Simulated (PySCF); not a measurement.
# How long does PBE0 take for C2H6SeSi?

C2H6SeSi (SMILES C=C[Se][SiH3]) has 10 atoms, and is taken here as neutral and with spin multiplicity 1. An NMR calculation at the PBE0/pcSseg-1 level (129 basis functions) took 14 s in PySCF, on 1 thread of an Arm Neoverse V1. Every run below took under a minute.

Neighbour distances include: Si–Se 2.28 Å, C–Se 1.90 Å, C–C 1.32 Å, Si–H 1.46 Å. NMR calculations with field gradients, run with PySCF 2.14.0 (with in-house routines). Settings: density fitting. Each one ran with 1 thread of an Arm Neoverse V1.

| Method | Basis | Mean C shielding (ppm) | Mean H shielding (ppm) | HOMO–LUMO gap (eV) | Wall time | Notes |
| --- | --- | --- | --- | --- | --- | --- |
| B97-2 | Sadlej pVTZ (198 functions) | 69.7 | 26.85 | 5.87 | 22 s |  |
| PBE0 | pcSseg-1 (129 functions) | 54.1 | 26.44 | 6.37 | 14 s | also fields on a grid |

No ratio is drawn from the two times, since the runs differ in settings.

Each time is the wall time of a single run on a host shared with other jobs, which makes it rough. The results hold for the settings shown, and need not be converged.
